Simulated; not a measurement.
# What HF and r²SCAN cost for C5H6F2Se

C5H6F2Se (SMILES FC1C=CC(F)[Se]C1) has 14 atoms, and is taken here as neutral and with spin multiplicity 1. A run at the r²SCAN-D4/def2-SVP level (160 basis functions) took 1.7 s, on 4 threads of an Intel Xeon Platinum 8488C (Sapphire Rapids).

Neighbour distances: C–Se 1.96 to 1.98 Å, C–F 1.38 Å, C–C 1.32 to 1.52 Å, C–H 1.08 to 1.10 Å. Single points, run with an electronic-structure code. Hardware for each run: 4 threads of an Intel Xeon Platinum 8488C (Sapphire Rapids).
- r²SCAN-D4 (def2-SVP, 160 functions; no search from other starts): 1.7 s; energy −2794.55356 hartree
- HF (STO-3G, 59 functions): 0.36 s; energy −2760.12782 hartree

No ratio is drawn from the two times, since the runs differ in settings.

The r²SCAN-D4/def2-SVP run was launched with `dft run input.yaml --threads 4 --pin off --max-ram 7830MiB --events-out events.jsonl --progress --plain --runs-dir runs`.

Each time is the wall time of a single run on a host shared with other jobs, which makes it rough. The program was a development build of December 2026, and later builds may differ in speed. Unless noted, its times include a search for a lower state from other starts. Results belong to these settings; their convergence is not shown here.
